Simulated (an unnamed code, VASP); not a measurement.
# The cost of calculations on Cs2As3

The system is a crystal of composition Cs2As3. A relaxation of cell and atoms at the r²SCAN+rVV10 level (10 atoms, 4×4×4 k mesh) needed 4.8 min in the unnamed code, on 4 threads of an AMD EPYC (Zen 3).

Starting cell: 10 atoms, space group R-3c, edges of 8.619 Å, angles of 55.3°, 40.30 Å³ per atom. Relaxation of cell and atoms, run with the unnamed code. Settings: plane waves to 500 eV with PAW; a 4×4×4 k mesh; no spin polarisation. r²SCAN+rVV10 took 4.8 min on 4 threads of an AMD EPYC (Zen 3). Result: relaxed volume 40.45 Å³/atom, no gap.

The cell is the same as at the start above. Single point with forces and stress, computed with VASP 6.6.1. Settings: plane waves to 500 eV with PAW (As, Cs_sv); a 4×4×4 k mesh; no spin polarisation; PBEsol. Result: no gap, pressure 0.2 GPa, largest force 0.114 eV/Å.

The r²SCAN+rVV10 run was launched with `dft run input.yaml --threads 4 --pin off --max-ram 4608MiB --backend cpu --events-out ev --progress --plain --runs-dir out`.

Times are wall-clock times, each measured once on a host shared with other jobs, which makes it rough. The times of the unnamed code are those of a development build of December 2026. Results belong to these settings; their convergence is not shown here.
